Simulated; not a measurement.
The cost of calculations on TaF2

TaF2 has 3 atoms, and is taken here with a charge of +1 and with spin multiplicity 3, which need not be its ground state. A run at the CCSDT(Q)/def2-SVP level (60 basis functions) finished in 13 s, on one NVIDIA H100 GPU and 2 threads of an AMD EPYC 7R13 (Zen 3). Every run below took under a minute.

Neighbour distances: Ta–F 1.87 Å. Single points, computed with an electronic-structure code. Settings: def2-SVP (60 functions); unrestricted; core potential.

Method    Energy (hartree)  Correlation energy (hartree)  Wall time  Hardware                                            Notes
PBE       −256.12162        –                             6.5 s      1 thread, AMD EPYC 7R13 (Zen 3)
r²SCAN    −256.22233        –                             49 s       1 thread, AMD EPYC 7R13 (Zen 3)                     also forces
HF        −254.89903        –                             1.4 s      1 thread, AMD EPYC 7R13 (Zen 3)
B3LYP     −256.29274        –                             2.4 s      1 thread, AMD EPYC 7R13 (Zen 3)
r²SCANh   −256.18783        –                             35 s       1 thread, AMD EPYC 7R13 (Zen 3)
ωB97M-V   −256.13533        –                             25 s       1 thread, AMD EPYC 7R13 (Zen 3)                     also forces
B2PLYP    −255.94866        –                             3.9 s      1 thread, AMD EPYC 7R13 (Zen 3)                     6 frozen orbitals
RPA@PBE   −255.54057        −0.70189                      7.0 s      1 thread, AMD EPYC 7R13 (Zen 3)                     6 frozen orbitals
CCSD(T)   −255.36391        −0.46488                      31 s       1 thread, AMD EPYC 7R13 (Zen 3)                     6 frozen orbitals; also forces
CCSDT(Q)  −255.36598        −0.46694                      13 s       1 × NVIDIA H100 + 2 threads, AMD EPYC 7R13 (Zen 3)  6 frozen orbitals

No ratio to PBE is drawn for the higher levels, because of different hardware or settings or searches for a lower state. CCSDT(Q) lies 2.07 millihartree below CCSD(T).

The CCSDT(Q) run was launched with:
    dft run in.yaml --threads 2 --pin off --events-out ev --progress --plain --max-ram 15360MiB --backend cuda --devices 0, --max-vram 18GiB

Times are wall-clock times, each measured once on a shared host, where other jobs can slow it. Other jobs may have used the GPU too. The times of the program are those of a development build of December 2026. Unless noted, its times include a search for a lower state from other starts. The results hold for the settings shown, and need not be converged.
